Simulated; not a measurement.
# The cost of calculations on In5Ga3As8

The system is a periodic cell of composition In5Ga3As8. A run at the HSE06 level (64 atoms, 1×1×1 shifted k mesh) finished in 45 s, on one NVIDIA GB200 GPU and 8 threads of an Arm Neoverse V2. Every run below took under a minute.

Cell: 64 atoms, edges of 11.854 Å, angles of 90°, 26.03 Å³ per atom. Single point with forces, populations and analysis of states, computed with an electronic-structure code. Settings: plane waves to 420 eV with PAW; a 1×1×1 shifted k mesh; no spin polarisation; symmetry off. HSE06 took 45 s on one NVIDIA GB200 GPU and 8 threads of an Arm Neoverse V2. Result: largest force 0.049 eV/Å.

At one k point in this cell, the results of HSE06 may be off.

Starting cell: 64 atoms, space group P1, edges of 11.850 Å, angles of 90°, 26.00 Å³ per atom. Relaxation of the atoms and part of the cell, computed with an electronic-structure code. Further output: populations. Settings: plane waves to 420 eV with PAW; a 1×1×1 shifted k mesh; no spin polarisation; symmetry off. PBEsol took 6.2 s on one NVIDIA GB200 GPU and 8 threads of an Arm Neoverse V2. Result: relaxed volume 26.03 Å³/atom, gap 1.02 eV.

The HSE06 run was launched with `dft run in.yaml --threads 8 --pin off --max-ram 118750MiB --runs-dir r --events-out ev --progress --plain --backend cuda --devices 0, --max-vram 170GiB`.

Each time is the wall time of a single run on a host shared with other jobs, which makes it rough. Other jobs may have used the GPU too. The times of the program are those of a development build of December 2026. Gaps are read on the k mesh, which can miss the band edges. Results belong to these settings; their convergence is not shown here.
